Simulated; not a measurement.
# What LDA and B3LYP cost for GaSiNH6Cl2

GaSiNH6Cl2 has 11 atoms, and is taken here as neutral and with spin multiplicity 1. A geometry optimisation at the B3LYP/def2-SVP level (130 basis functions) took 55 s, on 4 threads of an Arm Neoverse N1. Every run below took under a minute.

Neighbour distances at the start: Ga–Cl 2.17 Å, Ga–Si 2.35 Å, Si–H 1.49 Å, N–H 1.02 Å. No bond of normal length joins GaSiH3Cl2 and NH3, which come within 2.40 Å. Geometry optimisation, run with an electronic-structure code. Settings: def2-SVP (130 functions). B3LYP took 55 s on 4 threads of an Arm Neoverse N1. Result: energy −3192.69157 hartree, dipole 5.83 D.

Neighbour distances at the start: Ga–Cl 2.14 Å, Ga–Si 2.34 Å, Si–H 1.51 Å, N–H 1.03 to 1.04 Å. No bond of normal length joins GaSiH3Cl2 and NH3, which come within 1.73 Å. Geometry optimisation, computed with an electronic-structure code. Settings: def2-SVP (130 functions). LDA took 11 s on 4 threads of an Intel Xeon at 2.6 GHz (Ice Lake). Result: energy −3184.92708 hartree, dipole 5.47 D.

The B3LYP run was launched with `dft run input.yaml --threads 4 --pin off --max-ram 5120MiB --backend cpu --events-out ev --progress --plain --runs-dir out`.

Each time is the wall time of a single run on a shared host, where other jobs can slow it. The times of the program are those of a development build of December 2026. Unless noted, its times include a search for a lower state from other starts. Results belong to these settings; their convergence is not shown here.
